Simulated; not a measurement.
# Timings for Hf16SiO31: r²SCAN and HSE06

The system is a supercell of composition Hf16SiO31 with a charge of −1 per cell. A run at the HSE06 level (48 atoms, 1×1×1 shifted k mesh) finished in 52 s, on one NVIDIA H100 GPU and 4 threads of an AMD EPYC 7R13 (Zen 3). Every run below took under a minute.

Cell: 48 atoms, edges of 10.192, 10.353 and 5.271 Å, angles of 90°, 99.6° and 90°, 11.42 Å³ per atom. Single points with forces, populations and analysis of states, computed with an electronic-structure code. Settings: a 1×1×1 shifted k mesh; spin-polarised; symmetry off. Hardware for each run: one NVIDIA H100 GPU and 4 threads of an AMD EPYC 7R13 (Zen 3).

| Method | Basis | Gap (eV) | Largest force (eV/Å) | Net moment (μB) | Wall time |
| --- | --- | --- | --- | --- | --- |
| r²SCAN | PAW, 500 eV | 1.20 | 0.272 | 1.00 | 14 s |
| HSE06 | PAW, 420 eV | 1.78 | 0.292 | 1.00 | 52 s |

No ratio is drawn from the two times, since the runs differ in settings. At one k point in this cell, the results of HSE06 may be off.

The HSE06 run was launched with `dft run in.yaml --threads 4 --pin off --max-ram 61750MiB --runs-dir r --events-out ev --progress --plain --backend cuda --devices 0, --max-vram 37GiB`.

Times are wall-clock times, each measured once on a host shared with other jobs, which makes it rough. Other jobs may have used the GPU too. The program was a development build of December 2026, and later builds may differ in speed. With spin, its times can include a search for a lower state. Gaps lie between the cell's highest filled and lowest empty level on the k mesh. The 1×1×1 mesh is coarse, and a denser one would cost more. Results belong to these settings; their convergence is not shown here.
